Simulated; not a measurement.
# Timings for MgBO2Br: r²SCAN, CCSD(T) and more

MgBO2Br (SMILES O=B[O][Mg][Br]) has 5 atoms, and is taken here as neutral and with spin multiplicity 1. A run at the CCSD(T)/def2-SVP level (92 basis functions) finished in 3.9 s, on 1 thread of an Intel Xeon 6975P-C (Granite Rapids). Every run below took under ten seconds.

Neighbour distances: Mg–Br 2.33 Å, Mg–O 1.81 Å, B–O 1.22 to 1.30 Å. Single points, run with an electronic-structure code. Each one ran with 1 thread of an Intel Xeon 6975P-C (Granite Rapids).
- PBE0 (def2-TZVPD, 209 functions; also forces): 9.6 s; energy −2949.24056 hartree, HOMO–LUMO gap 6.24 eV, dipole 4.02 D
- MP2 (def2-TZVPP, 173 functions; 13 frozen orbitals): 3.9 s; energy −2947.76937 hartree, correlation energy −1.00784 hartree
- CCSD(T) (def2-SVP, 92 functions; 13 frozen orbitals): 3.9 s; energy −2946.88187 hartree, correlation energy −0.71712 hartree

No ratio to PBE0/def2-TZVPD is drawn for MP2/def2-TZVPP or CCSD(T)/def2-SVP, since the runs differ in settings.

Another geometry was used too. Neighbour distances: Mg–Br 2.29 Å, Mg–O 1.73 Å, B–O 1.20 to 1.28 Å. Single point, computed with an electronic-structure code. Settings: def2-SVP (92 functions); no search from other starts. r²SCAN-D4 took 1.6 s on 1 thread of an Intel Xeon 6975P-C (Granite Rapids). Result: energy −2949.11293 hartree.

The CCSD(T)/def2-SVP run was launched with `dft run input.yaml --threads 1 --pin off --max-ram 2610MiB --events-out events.jsonl --progress --plain --runs-dir runs`.

Each time is the wall time of a single run on a host shared with other jobs, which makes it rough. The times of the program are those of a development build of December 2026. Unless noted, its times include a search for a lower state from other starts. Results belong to these settings; their convergence is not shown here.
